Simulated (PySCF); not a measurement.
# C4H3FN3 at 3 levels of theory: results, times and hardware

C4H3FN3 (SMILES N#Cc1[nH]c[nH+]c1F) has 11 atoms, and is taken here with a charge of +1 and with spin multiplicity 1. An NMR calculation at the PBE0/pcSseg-1 level (151 basis functions) needed 13 s in PySCF, on 1 thread of an Arm Neoverse V2. Every run below took under a minute.

Neighbour distances include: C–F 1.30 Å, C–N 1.14 to 1.38 Å, C–C 1.38 to 1.41 Å, N–H 1.02 Å. NMR calculations with field gradients, run with PySCF 2.14.0 (with in-house routines). Settings: density fitting. Each run used 1 thread of an Arm Neoverse V2.

| Method | Basis | Mean C shielding (ppm) | Mean H shielding (ppm) | HOMO–LUMO gap (eV) | Wall time | Notes |
| --- | --- | --- | --- | --- | --- | --- |
| OPBE | 6-311G** (162 functions) | 76.0 | 23.16 | 4.32 | 24 s | also a triplet excitation |
| LC-ωPBE | aug-cc-pVDZ (211 functions) | 78.8 | 22.44 | 11.07 | 38 s |  |
| PBE0 | pcSseg-1 (151 functions) | 62.6 | 22.50 | 6.33 | 13 s |  |

No ratio to OPBE/6-311G** is drawn for LC-ωPBE/aug-cc-pVDZ or PBE0/pcSseg-1, since the runs differ in settings.

Times are wall-clock times, each measured once on a shared host, where other jobs can slow it. Results belong to these settings; their convergence is not shown here.
